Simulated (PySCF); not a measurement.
# How long does B3LYP take for C4H5O2?

C4H5O2 (SMILES O=C1CC[CH]O1) has 11 atoms, and is taken here as neutral and with spin multiplicity 2. A run at the B3LYP-D3(BJ)/def2-TZVP level (216 basis functions) took 24 s in PySCF, on 1 thread of an Arm Neoverse V2. Every run below took under a minute.

Neighbour distances: C–O 1.19 to 1.37 Å, C–C 1.49 to 1.53 Å, C–H 1.09 to 1.11 Å. Single points, computed with PySCF 2.14.0 (with in-house routines). Settings: def2-TZVP (216 functions); unrestricted; density fitting. Each one ran with 1 thread of an Arm Neoverse V2.
- LDA: 21 s; energy −303.46858 hartree, dipole 3.98 D
- BLYP-D3(BJ): 26 s; energy −305.88169 hartree, dipole 3.88 D
- HF: 10 s; energy −304.19675 hartree, dipole 4.61 D
- B3LYP-D3(BJ): 24 s; energy −305.97081 hartree, dipole 4.04 D
- HSE06: 32 s; energy −305.63920 hartree, dipole 4.05 D
- PBE0-D3(BJ): 22 s; energy −305.61964 hartree, dipole 4.04 D

On like hardware and at like settings, PBE0-D3(BJ) took about 1.1 times as long as LDA.

Each time is the wall time of a single run on a shared host, where other jobs can slow it. The results hold for the settings shown, and need not be converged.
